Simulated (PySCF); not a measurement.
# C5H4NS at 3 levels of theory: results, times and hardware

C5H4NS (SMILES S=c1ccc[c][nH]1) has 11 atoms, and is taken here as neutral and with spin multiplicity 2. A run at the PBE0-D3(BJ)/def2-TZVP level (247 basis functions) took 35 s in PySCF, on 1 thread of an Arm Neoverse V1.

Neighbour distances include: C–S 1.65 Å, C–N 1.33 to 1.41 Å, C–C 1.35 to 1.43 Å, N–H 1.02 Å. Single points, computed with PySCF 2.14.0 (with in-house routines). Settings: def2-TZVP (247 functions); unrestricted; density fitting.
- BHandHLYP: 35 s on 1 thread of an Arm Neoverse V1; energy −645.73708 hartree, dipole 4.72 D
- M06-2X: 2.4 min on 1 thread of an Arm Neoverse N1; energy −645.77128 hartree, dipole 4.54 D
- PBE0-D3(BJ): 35 s on 1 thread of an Arm Neoverse V1; energy −645.47490 hartree, dipole 4.35 D

No ratio to BHandHLYP is drawn for M06-2X, since the runs differ in hardware and settings.

Times are wall-clock times, each measured once on a host shared with other jobs, which makes it rough. Results belong to these settings; their convergence is not shown here.
